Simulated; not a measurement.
# The cost of calculations on CH4B2Si

CH4B2Si has 8 atoms, and is taken here as neutral and with spin multiplicity 1. A run at the CCSD(T)/def2-TZVPP level (191 basis functions) needed 37 s, on 2 threads of an Arm Neoverse V2. Every run below took under a minute.

Neighbour distances include: B–Si 1.83 Å, B–C 1.40 Å, B–B 1.55 Å, Si–H 1.48 Å. Single points, computed with an electronic-structure code. Settings: def2-TZVPP (191 functions). Hardware for each run: 2 threads of an Arm Neoverse V2.
- PBE-D4: 2.0 s; energy −379.31682 hartree
- r²SCAN-D4: 3.9 s; energy −379.51149 hartree
- B3LYP-D4: 2.4 s; energy −379.64368 hartree
- PBE0-D4: 2.4 s; energy −379.35150 hartree, HOMO–LUMO gap 3.27 eV
- ωB97M-V: 8.5 s; energy −379.51868 hartree
- CCSD(T) (8 frozen orbitals): 37 s; energy −378.91496 hartree, correlation energy −0.53154 hartree

With matching settings and hardware, r²SCAN-D4 took about 2.0 times as long as PBE-D4, ωB97M-V about 4.3 times and CCSD(T) about 19 times.

The CCSD(T) run was launched with `dft run in.yaml --threads 2 --pin off --events-out ev --progress --plain --max-ram 4352MiB`.

Times are wall-clock times, each measured once on a shared host, where other jobs can slow it. The program was a development build of December 2026, and later builds may differ in speed. Unless noted, its times include a search for a lower state from other starts. The results hold for the settings shown, and need not be converged.
